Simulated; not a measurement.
# The cost of calculations on CH3CaP

CH3CaP (SMILES C#[P+][CaH2-]) has 6 atoms, and is taken here as neutral and with spin multiplicity 1. A run at the r²SCAN-D4/def2-SVP level (71 basis functions) needed 2.7 s, on 1 thread of an Arm Neoverse V1.

Neighbour distances: Ca–P 2.94 Å, C–P 1.55 Å, Ca–H 1.76 to 1.77 Å, C–H 1.06 Å. Single points, run with an electronic-structure code. Hardware for each run: 1 thread of an Arm Neoverse V1.
- r²SCAN-D4 (def2-SVP, 71 functions; no search from other starts): 2.7 s; energy −1058.38447 hartree
- HF (STO-3G, 30 functions): 0.16 s; energy −1045.80042 hartree

No ratio is drawn from the two times, since the runs differ in settings.

The r²SCAN-D4/def2-SVP run was launched with `dft run input.yaml --threads 1 --pin off --max-ram 2610MiB --events-out events.jsonl --progress --plain --runs-dir runs`.

Times are wall-clock times, each measured once on a shared host, where other jobs can slow it. The program was a development build of December 2026, and later builds may differ in speed. Unless noted, its times include a search for a lower state from other starts. Results belong to these settings; their convergence is not shown here.
